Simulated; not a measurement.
# The cost of calculations on Zr5

Zr5 has 5 atoms, and is taken here as neutral and with spin multiplicity 5, which need not be its ground state. A run at the MP2/def2-TZVP level (200 basis functions) took 29 s, on 4 threads of an Arm Neoverse V2, building on an earlier run. Every run below took under five minutes.

Neighbour distances: Zr–Zr 2.79 to 2.85 Å. Single points, run with an electronic-structure code. Settings: unrestricted; no search from other starts. Each run used 4 threads of an Arm Neoverse V2.

| Method | Basis | Energy (hartree) | Correlation energy (hartree) | Wall time | Notes |
| --- | --- | --- | --- | --- | --- |
| PBE-D4 | def2-TZVP (200 functions) | −235.15961 | – | 30 s | core potential; started from an earlier run |
| r²SCAN-D4 | def2-TZVP (200 functions) | −235.14002 | – | 83 s | core potential; started from an earlier run |
| HF | STO-3G (135 functions) | −17515.75876 | – | 88 s |  |
| CAM-B3LYP-D4 | def2-TZVP (200 functions) | −234.69735 | – | 46 s | core potential; started from an earlier run |
| HSE06-D4 | def2-TZVP (200 functions) | −234.96445 | – | 40 s | core potential; started from an earlier run |
| PBE0-D4 | def2-TZVP (200 functions) | −234.96330 | – | 41 s | core potential; started from an earlier run |
| MP2 | def2-TZVP (200 functions) | −233.78798 | −1.51664 | 29 s | no frozen orbitals; core potential; started from an earlier run |

No ratio to PBE-D4/def2-TZVP is drawn for the higher levels, because of a start from an earlier run. ⟨S²⟩ of the unrestricted determinant reaches 10.07, against 6.00 for a pure spin state.

The MP2/def2-TZVP run was launched with `dft run in.yaml --threads 4 --pin off --events-out ev --progress --plain --max-ram 4787MiB`.

Each time is the wall time of a single run on a host shared with other jobs, which makes it rough. The times of the program are those of a development build of December 2026. The results hold for the settings shown, and need not be converged.
